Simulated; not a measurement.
CH2AlNO: results and run times by method

CH2AlNO has 6 atoms, and is taken here with a charge of +1 and with spin multiplicity 2. A run at the CCSD(T)/def2-TZVPP level (163 basis functions) finished in 5.5 min, on 2 threads of an Intel Xeon at 2.5 GHz.

Neighbour distances include: Al–O 1.68 Å, Al–C 1.93 Å, C–N 1.15 Å, Al–H 1.57 Å. Single points, run with an electronic-structure code. Settings: unrestricted. Each one ran with 2 threads of an Intel Xeon at 2.5 GHz.

Method     Basis                       Energy (hartree)  Correlation energy (hartree)  Wall time  Notes
PBE-D4     def2-TZVPP (163 functions)  −411.10532        –                             21 s
r²SCAN-D4  def2-TZVPP (163 functions)  −411.30840        –                             38 s
B3LYP-D4   def2-TZVPP (163 functions)  −411.44581        –                             27 s
PBE0-D4    def2-TZVPP (163 functions)  −411.10358        –                             25 s
ωB97M-V    def2-TZVPP (163 functions)  −411.33490        –                             62 s
B2PLYP     def2-TZVPP (163 functions)  −411.16943        –                             63 s       8 frozen orbitals
MP2        def2-QZVPP (301 functions)  −410.63507        −0.61688                      11 min     8 frozen orbitals
CCSD(T)    def2-TZVPP (163 functions)  −410.62989        −0.62648                      5.5 min    8 frozen orbitals

No ratio to PBE-D4/def2-TZVPP is drawn for the higher levels, because of different settings or searches for a lower state. The T1 diagnostic reaches 0.069, so coupled cluster is less dependable here than usual.

The CCSD(T)/def2-TZVPP run was launched with:
    dft run in.yaml --threads 2 --pin off --events-out ev --progress --plain --max-ram 4352MiB

Times are wall-clock times, each measured once on a host shared with other jobs, which makes it rough. The program was a development build of December 2026, and later builds may differ in speed. Unless noted, its times include a search for a lower state from other starts. Results belong to these settings; their convergence is not shown here.
